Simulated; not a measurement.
# What r²SCAN and CCSD(T) cost for C4H2BrN3

C4H2BrN3 (SMILES N#Cc1n[nH]cc1Br) has 10 atoms, and is taken here as neutral and with spin multiplicity 1. A run at the CCSD(T)/def2-SVP level (140 basis functions) needed 67 s, on 2 threads of an Arm Neoverse V2.

Neighbour distances include: C–Br 1.85 Å, N–N 1.32 Å, C–N 1.16 to 1.35 Å, C–C 1.38 to 1.43 Å. Single points, computed with an electronic-structure code. Hardware for each run: 2 threads of an Arm Neoverse V2.
- MP2 (def2-TZVPP, 293 functions; 16 frozen orbitals): 17 s; energy −2889.94527 hartree, correlation energy −1.48014 hartree
- CCSD(T) (def2-SVP, 140 functions; 16 frozen orbitals): 67 s; energy −2889.07360 hartree, correlation energy −1.28510 hartree

No cost ratio is given, since the runs differ in settings.

Another geometry was used too. Neighbour distances include: C–Br 1.88 Å, N–N 1.32 Å, C–N 1.14 to 1.35 Å, C–C 1.38 to 1.42 Å. Single point, run with an electronic-structure code. Settings: def2-SVP (140 functions); no search from other starts. r²SCAN-D4 took 3.6 s on 2 threads of an Arm Neoverse V2. Result: energy −2891.26427 hartree, HOMO–LUMO gap 4.81 eV.

The CCSD(T)/def2-SVP run was launched with `dft run input.yaml --threads 2 --pin off --max-ram 5220MiB --events-out events.jsonl --progress --plain --runs-dir runs`.

Times are wall-clock times, each measured once on a host shared with other jobs, which makes it rough. The program was a development build of December 2026, and later builds may differ in speed. Unless noted, its times include a search for a lower state from other starts. Results belong to these settings; their convergence is not shown here.
